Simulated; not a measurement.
# AlSiH4S at 6 levels of theory: results, times and hardware

AlSiH4S has 7 atoms, and is taken here with a charge of −1 and with spin multiplicity 1. A run at the CCSD(T)/def2-TZVPPD level (215 basis functions) needed 34 s, on 2 threads of an AMD EPYC 7R13 (Zen 3). Every run below took under a minute.

Neighbour distances include: Al–S 2.28 Å, Al–Si 2.39 Å, S–H 1.34 Å, Si–H 1.53 Å. Single points, run with an electronic-structure code. Settings: def2-TZVPPD (215 functions). Each one ran with 2 threads of an AMD EPYC 7R13 (Zen 3).
- PBE-D4: 2.1 s; energy −932.15574 hartree
- r²SCAN-D4: 3.9 s; energy −932.52914 hartree
- B3LYP-D4: 3.2 s; energy −932.68796 hartree
- PBE0-D4: 3.0 s; energy −932.23783 hartree, HOMO–LUMO gap 3.73 eV
- ωB97M-V: 9.5 s; energy −932.53612 hartree
- CCSD(T) (15 frozen orbitals): 34 s; energy −931.24989 hartree, correlation energy −0.47625 hartree

With matching settings and hardware, r²SCAN-D4 took about 1.9 times as long as PBE-D4, ωB97M-V about 4.6 times and CCSD(T) about 16 times.

The CCSD(T) run was launched with `dft run in.yaml --threads 2 --pin off --events-out ev --progress --plain --max-ram 4352MiB`.

Each time is the wall time of a single run on a host shared with other jobs, which makes it rough. The times of the program are those of a development build of December 2026. Unless noted, its times include a search for a lower state from other starts. The results hold for the settings shown, and need not be converged.
